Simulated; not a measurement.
# What PBE and B3LYP cost for CH3AlB

CH3AlB has 6 atoms, and is taken here as neutral and with spin multiplicity 2. A geometry optimisation at the B3LYP-D4/def2-SVP level (61 basis functions) took 56 s, on 1 thread of an Arm Neoverse N1. Every run below took under a minute.

Neighbour distances at the start: Al–B 1.98 Å, B–C 1.42 Å, C–H 1.08 Å, B–H 1.17 Å. Geometry optimisation, computed with an electronic-structure code. Settings: def2-SVP (61 functions); unrestricted. B3LYP-D4 took 56 s on 1 thread of an Arm Neoverse N1. Result: energy −307.00574 hartree, dipole 1.31 D.

Neighbour distances at the start: Al–B 2.32 Å, B–C 1.62 Å, C–H 1.22 to 1.24 Å, B–H 1.33 Å. Geometry optimisation, run with an electronic-structure code. Settings: def2-SVP (61 functions); unrestricted. PBE-D4 took 7.0 s on 2 threads of an Arm Neoverse V2. Result: energy −306.74440 hartree, dipole 1.23 D.

The B3LYP-D4 run was launched with `dft run input.yaml --threads 1 --pin off --max-ram 2048MiB --backend cpu --events-out ev --progress --plain --runs-dir out`.

Times are wall-clock times, each measured once on a shared host, where other jobs can slow it. The times of the program are those of a development build of December 2026. Unless noted, its times include a search for a lower state from other starts. Results belong to these settings; their convergence is not shown here.
